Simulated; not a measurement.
# Al2AsN at 3 levels of theory: results, times and hardware

The system is a crystal of composition Al2AsN. A run at the HSE06 level (4 atoms, 4×4×2 k mesh) needed 12 s, on 4 threads of an Arm Neoverse N1.

Cell: 4 atoms, space group P-4m2, edges of 3.527, 3.527 and 5.017 Å, angles of 90°, 15.60 Å³ per atom. Single points, computed with an electronic-structure code. Settings: no spin polarisation.

| Method | Basis | k mesh | Gap (eV) | Pressure (GPa) | Largest force (eV/Å) | Wall time | Hardware | Notes |
| --- | --- | --- | --- | --- | --- | --- | --- | --- |
| PBE | PAW, 420 eV | 6×6×4 | none | 2.7 | 0.146 | 1.6 s | 4 threads, Arm Neoverse N1 | also forces and stress |
| r²SCAN | PAW, 500 eV | 6×6×4 | none | – | – | 7.9 s | 4 threads, Arm Neoverse V1 | also bands on a path and Wannier functions |
| HSE06 | PAW, 420 eV | 4×4×2 | none | −0.1 | 0.254 | 12 s | 4 threads, Arm Neoverse N1 | also forces, stress and fields on a grid |

No ratio to PBE is drawn for r²SCAN or HSE06, since the runs differ in hardware or settings.

The HSE06 run was launched with `dft run input.yaml --threads 4 --pin off --max-ram 3686MiB --backend cpu --events-out ev --progress --plain --runs-dir out`.

Times are wall-clock times, each measured once on a shared host, where other jobs can slow it. The program was a development build of December 2026, and later builds may differ in speed. The 4×4×2 mesh is coarse, and a denser one would cost more. Results belong to these settings; their convergence is not shown here.
